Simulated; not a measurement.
What PBE and HSE06 cost for B4BiSb3

The system is a crystal of composition B4BiSb3. A run at the HSE06 level (8 atoms, 4×4×2 k mesh) needed 63 s, on 4 threads of an Arm Neoverse V2. Every run below took under five minutes.

Cell: 8 atoms, space group P-4m2, edges of 3.752, 3.752 and 10.611 Å, angles of 90°, 18.67 Å³ per atom. Single points with forces, stress and bands on a path, run with an electronic-structure code. Settings: no spin polarisation. Each one ran with 4 threads of an Arm Neoverse V2.

Method  Basis        k mesh  Gap (eV)  Pressure (GPa)  Largest force (eV/Å)  Wall time
PBE     PAW, 420 eV  8×8×4   0.57      1.4             0.008                 14 s
r²SCAN  PAW, 500 eV  8×8×4   0.67      0.0             0.003                 16 s
HSE06   PAW, 420 eV  4×4×2   1.07      −1.4            0.054                 63 s
PBE0    PAW, 420 eV  4×4×2   1.74      −1.6            0.063                 66 s

No ratio to PBE is drawn for r²SCAN, HSE06 or PBE0, since the runs differ in settings.

Starting cell: 8 atoms, space group P-4m2, edges of 3.770, 3.770 and 10.660 Å, angles of 90°, 18.94 Å³ per atom. Relaxation of cell and atoms, run with an electronic-structure code. Further output: fields on a grid. Settings: plane waves to 500 eV with PAW; a 6×6×2 k mesh; no spin polarisation. r²SCAN took 38 s on 4 threads of an Arm Neoverse V2. Result: relaxed volume 18.67 Å³/atom, gap 0.67 eV.

The HSE06 run was launched with:
    dft run input.yaml --threads 4 --pin off --max-ram 5529MiB --backend cpu --events-out ev --progress --plain --runs-dir out

Times are wall-clock times, each measured once on a host shared with other jobs, which makes it rough. The times of the program are those of a development build of December 2026. Gaps are read on the k mesh, which can miss the band edges. The results hold for the settings shown, and need not be converged.
